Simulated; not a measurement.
How long does HSE06 take for La35AsO54?

The system is a supercell of composition La35AsO54 with a charge of +1 per cell. A run at the HSE06 level (90 atoms, 1×1×1 k mesh) finished in 18 min, on 8 threads of an Arm Neoverse V2, building on an earlier run.

Cell: 90 atoms, edges of 11.822, 11.822 and 12.376 Å, angles of 90°, 90° and 120°, 16.64 Å³ per atom. Single points with forces, run with an electronic-structure code. Settings: spin-polarised; total moment held. Each run used 8 threads of an Arm Neoverse V2.

Method  Basis                         k mesh         Gap (eV)  Largest force (eV/Å)  Net moment (μB)  Wall time  Notes
PBE     PAW (an earlier set), 420 eV  2×2×2 shifted  0.76      0.037                 1.00             6.0 min    started from an earlier run; also populations, field gradients and analysis of states
r²SCAN  PAW (an earlier set), 500 eV  1×1×1          1.31      0.548                 1.00             1.7 min
HSE06   PAW (an earlier set), 420 eV  1×1×1          2.13      0.699                 1.00             18 min     started from an earlier run; also populations, field gradients and analysis of states

No ratio to PBE is drawn for r²SCAN or HSE06, since the runs differ in settings.

The HSE06 run was launched with:
    dft run input.yaml --threads 8 --pin off --max-ram 19783MiB --backend cpu --events-out ev --progress --plain --runs-dir out

Times are wall-clock times, each measured once on a shared host, where other jobs can slow it. The times of the program are those of a development build of December 2026. With spin, its times can include a search for a lower state. Gaps lie between the cell's highest filled and lowest empty level on the k mesh. The results hold for the settings shown, and need not be converged.
